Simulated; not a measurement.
# Si16C16O at 4 levels of theory: results, times and hardware

The system is a supercell of composition Si16C16O. A run at the HSE06 level (33 atoms, 1×1×1 shifted k mesh) finished in 10 s, on 8 threads of an Intel Xeon Platinum 8175M (Skylake).

Cell: 33 atoms, edges of 7.586 Å, angles of 109.5°, 10.18 Å³ per atom. Single points with forces, run with an electronic-structure code. Settings: no spin polarisation.
- LDA (plane waves to 420 eV with PAW (an earlier set); 1×1×1 shifted mesh): 1.5 s on 8 threads of an Intel Xeon Platinum 8175M (Skylake); gap 3.06 eV, largest force 0.472 eV/Å
- PBE (plane waves to 420 eV with PAW (an earlier set); 2×2×2 shifted mesh): 2.5 s on 8 threads of an Intel Xeon Platinum 8175M (Skylake); gap 2.01 eV, largest force 0.136 eV/Å
- r²SCAN (plane waves to 500 eV with PAW (an earlier set); 1×1×1 shifted mesh): 2.7 s on 8 threads of an Intel Xeon Platinum 8175M (Skylake); gap 3.54 eV, largest force 0.603 eV/Å
- HSE06 (plane waves to 420 eV with PAW (an earlier set); 1×1×1 shifted mesh): 10 s on 8 threads of an Intel Xeon Platinum 8175M (Skylake); gap 4.28 eV, largest force 0.583 eV/Å
- HSE06 (plane waves to 420 eV with PAW (an earlier set); 1×1×1 shifted mesh): 17 s on one NVIDIA H100 GPU and 2 threads of an AMD EPYC 7R13 (Zen 3); gap 4.28 eV, largest force 0.584 eV/Å

With matching settings and hardware, HSE06 (CPU) took about 6.7 times as long as LDA. No ratio to LDA is drawn for r²SCAN or HSE06 (GPU), since the runs differ in hardware or settings. The gap is 1.22 eV wider with HSE06 (CPU) than with LDA. A busy host probably lengthened the run of HSE06 (GPU).

The HSE06 (CPU) run was launched with `dft run input.yaml --threads 8 --pin off --max-ram 19783MiB --backend cpu --events-out ev --progress --plain --runs-dir out`.

Each time is the wall time of a single run on a shared host, where other jobs can slow it. Other jobs may have used the GPU too. The times of the program are those of a development build of December 2026. Gaps lie between the cell's highest filled and lowest empty level on the k mesh. The 1×1×1 mesh is coarse, and a denser one would cost more. Results belong to these settings; their convergence is not shown here.
